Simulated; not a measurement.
# How long does CCSD(T) take for AuSi2NH8O?

AuSi2NH8O has 13 atoms, and is taken here with a charge of +1 and with spin multiplicity 2. A run at the CCSD(T)/def2-TZVPP level (314 basis functions) needed 73 s, on one NVIDIA H100 GPU and 2 threads of an AMD EPYC 7R13 (Zen 3).

Neighbour distances include: Au–O 2.14 Å, Au–N 1.97 Å, Si–N 1.71 Å, Si–H 1.49 Å. Single points, computed with an electronic-structure code. Settings: unrestricted; core potential. Each one ran with one NVIDIA H100 GPU and 2 threads of an AMD EPYC 7R13 (Zen 3).

| Method | Basis | Energy (hartree) | Correlation energy (hartree) | Wall time | Notes |
| --- | --- | --- | --- | --- | --- |
| PBE-D4 | def2-TZVPP (314 functions) | −848.94003 | – | 8.1 s |  |
| r²SCAN-D4 | def2-TZVPP (314 functions) | −849.28928 | – | 4.6 s |  |
| B3LYP-D4 | def2-TZVPP (314 functions) | −849.46108 | – | 7.0 s |  |
| PBE0-D4 | def2-TZVPP (314 functions) | −848.95137 | – | 4.8 s |  |
| ωB97M-V | def2-TZVPP (314 functions) | −849.14758 | – | 13 s |  |
| B2PLYP | def2-TZVPP (314 functions) | −848.86382 | – | 9.6 s | 12 frozen orbitals |
| MP2 | def2-QZVPP (582 functions) | −847.95655 | −1.42818 | 10 s | 12 frozen orbitals |
| CCSD(T) | def2-TZVPP (314 functions) | −847.86679 | −1.36451 | 73 s | 12 frozen orbitals |

No ratio to PBE-D4/def2-TZVPP is drawn for the higher levels, because of different settings or searches for a lower state.

The CCSD(T)/def2-TZVPP run was launched with `dft run in.yaml --threads 2 --pin off --events-out ev --progress --plain --max-ram 22528MiB --backend cuda --devices 0, --max-vram 18GiB`.

Each time is the wall time of a single run on a shared host, where other jobs can slow it. Other jobs may have used the GPU too. The program was a development build of December 2026, and later builds may differ in speed. Unless noted, its times include a search for a lower state from other starts. Results belong to these settings; their convergence is not shown here.
